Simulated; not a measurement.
# What r²SCAN and CCSD(T) cost for C4H7BO3S

C4H7BO3S (SMILES C=CC(=S)COB(O)O) has 16 atoms, and is taken here as neutral and with spin multiplicity 1. A run at the CCSD(T)/def2-SVP level (165 basis functions) took 90 s, on 4 threads of an Arm Neoverse V1.

Neighbour distances include: C–S 1.64 Å, C–O 1.42 Å, B–O 1.36 to 1.37 Å, C–C 1.35 to 1.52 Å. Single points, computed with an electronic-structure code. Each one ran with 4 threads of an Arm Neoverse V1.

| Method | Basis | Energy (hartree) | Correlation energy (hartree) | Wall time | Notes |
| --- | --- | --- | --- | --- | --- |
| MP2 | def2-TZVPP (388 functions) | −804.27078 | −1.61733 | 20 s | 13 frozen orbitals |
| CCSD(T) | def2-SVP (165 functions) | −803.43878 | −1.39704 | 90 s | 13 frozen orbitals |

No cost ratio is given, since the runs differ in settings.

Another geometry was used too. Neighbour distances include: C–S 1.64 Å, C–O 1.41 Å, B–O 1.35 to 1.39 Å, C–C 1.33 to 1.51 Å. Single point, computed with an electronic-structure code. Settings: def2-SVP (165 functions); no search from other starts. r²SCAN-D4 took 2.7 s on 4 threads of an Arm Neoverse V1. Result: energy −804.79237 hartree.

The CCSD(T)/def2-SVP run was launched with `dft run input.yaml --threads 4 --pin off --max-ram 7830MiB --events-out events.jsonl --progress --plain --runs-dir runs`.

Times are wall-clock times, each measured once on a host shared with other jobs, which makes it rough. The times of the program are those of a development build of December 2026. Unless noted, its times include a search for a lower state from other starts. The results hold for the settings shown, and need not be converged.
